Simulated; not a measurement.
# Mg9S9: results and run times by method

Mg9S9 has 18 atoms, and is taken here as neutral and with spin multiplicity 1. A run at the RPA@PBE/def2-SVP level (324 basis functions) finished in 4.3 s, on one NVIDIA H100 GPU and 2 threads of an AMD EPYC 7R13 (Zen 3), building on an earlier run. Every run below took under ten seconds.

Neighbour distances: Mg–S 2.39 to 2.57 Å, Mg–Mg 3.23 Å. Single points, computed with an electronic-structure code. Settings: no search from other starts.
- PBE-D4 (def2-SVP, 324 functions; started from an earlier run): 4.2 s on one NVIDIA H100 GPU and 2 threads of an AMD EPYC 7R13 (Zen 3); energy −5381.29817 hartree, HOMO–LUMO gap 3.20 eV
- r²SCAN-D4 (def2-TZVP, 621 functions; density fitting; started from an earlier run): 6.5 s on one NVIDIA H100 GPU and 2 threads of an AMD EPYC 7R13 (Zen 3); energy −5385.34046 hartree, HOMO–LUMO gap 3.83 eV
- HF (STO-3G, 162 functions): 7.0 s on 2 threads of an AMD EPYC 7R13 (Zen 3); energy −5313.72310 hartree, HOMO–LUMO gap 11.95 eV
- PBE0-D4 (def2-SVP, 324 functions; started from an earlier run): 4.4 s on one NVIDIA H100 GPU and 2 threads of an AMD EPYC 7R13 (Zen 3); energy −5381.78772 hartree, HOMO–LUMO gap 4.93 eV
- MP2 (def2-SVP, 324 functions; 54 frozen orbitals; started from an earlier run): 2.9 s on one NVIDIA H100 GPU and 2 threads of an AMD EPYC 7R13 (Zen 3); energy −5375.23275 hartree, correlation energy −1.49613 hartree
- RPA@PBE (def2-SVP, 324 functions; 54 frozen orbitals; started from an earlier run): 4.3 s on one NVIDIA H100 GPU and 2 threads of an AMD EPYC 7R13 (Zen 3); energy −5376.04469 hartree, correlation energy −2.44840 hartree

No ratio to PBE-D4/def2-SVP is drawn for the higher levels, because of different settings or a start from an earlier run.

The RPA@PBE/def2-SVP run was launched with `dft run in.yaml --threads 2 --pin off --events-out ev --progress --plain --max-ram 22528MiB --backend cuda --devices 0, --max-vram 18GiB`.

Each time is the wall time of a single run on a shared host, where other jobs can slow it. Other jobs may have used the GPU too. The program was a development build of December 2026, and later builds may differ in speed. Results belong to these settings; their convergence is not shown here.
